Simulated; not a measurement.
# The cost of calculations on C2H6BKO

C2H6BKO has 11 atoms, and is taken here as neutral and with spin multiplicity 1. A run at the CCSD(T)/def2-SVP level (110 basis functions) needed 41 s, on 2 threads of an AMD EPYC (Zen 3). Every run below took under a minute.

Neighbour distances include: K–O 2.36 Å, K–C 3.24 Å, K–B 3.09 Å, B–O 1.30 Å. Single points, run with an electronic-structure code. Each run used 2 threads of an AMD EPYC (Zen 3).
- PBE0 (def2-TZVPD, 241 functions; also forces): 33 s; energy −779.58234 hartree, HOMO–LUMO gap 3.71 eV, dipole 9.31 D
- MP2 (def2-TZVPP, 241 functions; 9 frozen orbitals): 21 s; energy −778.94288 hartree, correlation energy −0.86915 hartree
- CCSD(T) (def2-SVP, 110 functions; 9 frozen orbitals): 41 s; energy −778.47865 hartree, correlation energy −0.68347 hartree

No ratio to PBE0/def2-TZVPD is drawn for MP2/def2-TZVPP or CCSD(T)/def2-SVP, since the runs differ in settings.

Another geometry was used too. Neighbour distances include: K–O 2.17 Å, K–C 2.98 Å, K–B 2.85 Å, B–O 1.28 Å. Single point, run with an electronic-structure code. Settings: def2-SVP (110 functions); no search from other starts. r²SCAN-D4 took 5.7 s on 2 threads of an AMD EPYC (Zen 3). Result: energy −779.53859 hartree.

The CCSD(T)/def2-SVP run was launched with `dft run input.yaml --threads 2 --pin off --max-ram 4350MiB --events-out events.jsonl --progress --plain --runs-dir runs`.

Times are wall-clock times, each measured once on a shared host, where other jobs can slow it. The times of the program are those of a development build of December 2026. Unless noted, its times include a search for a lower state from other starts. Results belong to these settings; their convergence is not shown here.
